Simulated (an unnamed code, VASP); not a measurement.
# GaSi3C3N at 2 levels of theory: results, times and hardware

The system is an interface cell of composition GaSi3C3N. A run at the HSE06 level (8 atoms, 4×3×2 k mesh) needed 24 min in VASP, with 1 MPI rank on an AMD EPYC (Zen 5).

Cell: 8 atoms, edges of 3.181, 4.498 and 6.136 Å, angles of 90°. Single points with forces and stress, computed with VASP 6.6.1. Settings: plane waves to 520 eV with PAW (C, Ga_d, N, Si); no spin polarisation.
- PBEsol (6×4×3 mesh; also fields on a grid): 1.7 min with 1 MPI rank on an AMD EPYC (Zen 3); gap 1.03 eV, largest force 0.029 eV/Å
- HSE06 (4×3×2 mesh): 24 min with 1 MPI rank on an AMD EPYC (Zen 5); gap 2.03 eV, largest force 0.184 eV/Å

No cost ratio is given, since the runs differ in hardware and settings. The time of HSE06 includes a first step with PBE, which took 21 s.

The cell is the same as above. Single point with forces, populations and analysis of states, run with the unnamed code. Settings: plane waves to 420 eV with PAW; a 4×3×2 k mesh; no spin polarisation. HSE06 result: gap 2.02 eV, largest force 0.158 eV/Å.

Each step of the HSE06 (VASP) run was launched with `mpirun -np 1 vasp_std > vasp.out`.

Each time is the wall time of a single run on a shared host, where other jobs can slow it. The unnamed code was a development build of December 2026. Gaps lie between the cell's highest filled and lowest empty level on the k mesh. Results belong to these settings; their convergence is not shown here.
